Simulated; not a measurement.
# The cost of calculations on AgO

The system is a periodic cell of composition AgO. A relaxation of cell and atoms at the r²SCAN level (4 atoms, 14×14×8 k mesh) finished in 4.6 min, on 1 thread of an Arm Neoverse V1.

Starting cell: 4 atoms, edges of 3.309, 3.309 and 5.581 Å, angles of 90°, 90° and 90.3°, 15.28 Å³ per atom. Relaxations of cell and atoms, computed with an electronic-structure code. Settings: a 14×14×8 k mesh; no spin polarisation.
- PBE (plane waves to 420 eV with PAW; also fields on a grid): 2.5 min on 1 thread of an Intel Xeon Platinum 8259CL (Cascade Lake); relaxed volume 15.09 Å³/atom, no gap
- r²SCAN (plane waves to 500 eV with PAW): 4.6 min on 1 thread of an Arm Neoverse V1; relaxed volume 14.51 Å³/atom, no gap

No ratio is drawn from the two times, since the runs differ in hardware and settings.

The r²SCAN run was launched with `dft run input.yaml --threads 1 --pin off --max-ram 2560MiB --backend cpu --events-out ev --progress --plain --runs-dir out`.

Times are wall-clock times, each measured once on a host shared with other jobs, which makes it rough. The program was a development build of December 2026, and later builds may differ in speed. Results belong to these settings; their convergence is not shown here.
